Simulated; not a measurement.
# What PBE and PBE0 cost for C6H15NbO3S

C6H15NbO3S has 26 atoms, and is taken here as neutral and with spin multiplicity 3, which need not be its ground state. A run at the PBE0-D4/def2-TZVP level (446 basis functions) needed 23 s, on one NVIDIA H100 GPU and 2 threads of an AMD EPYC 7R13 (Zen 3).

Neighbour distances include: Nb–S 2.19 Å, Nb–O 1.89 Å, C–O 1.42 Å, C–C 1.52 Å. Single points, computed with an electronic-structure code. Settings: def2-TZVP (446 functions); unrestricted; no search from other starts; density fitting; core potential. Each run used one NVIDIA H100 GPU and 2 threads of an AMD EPYC 7R13 (Zen 3).

| Method | Energy (hartree) | Wall time | Notes |
| --- | --- | --- | --- |
| PBE-D4 | −918.10766 | 20 s | started from an earlier run |
| r²SCAN-D4 | −918.55520 | 20 s | started from an earlier run |
| PBE0-D4 | −918.12987 | 23 s |  |

No ratio to PBE-D4 is drawn for r²SCAN-D4 or PBE0-D4, because of different settings or a start from an earlier run.

The PBE0-D4 run was launched with `dft run in.yaml --threads 2 --pin off --events-out ev --progress --plain --max-ram 32768MiB --backend cuda --devices 0, --max-vram 18GiB`.

Each time is the wall time of a single run on a shared host, where other jobs can slow it. Other jobs may have used the GPU too. The program was a development build of December 2026, and later builds may differ in speed. The results hold for the settings shown, and need not be converged.
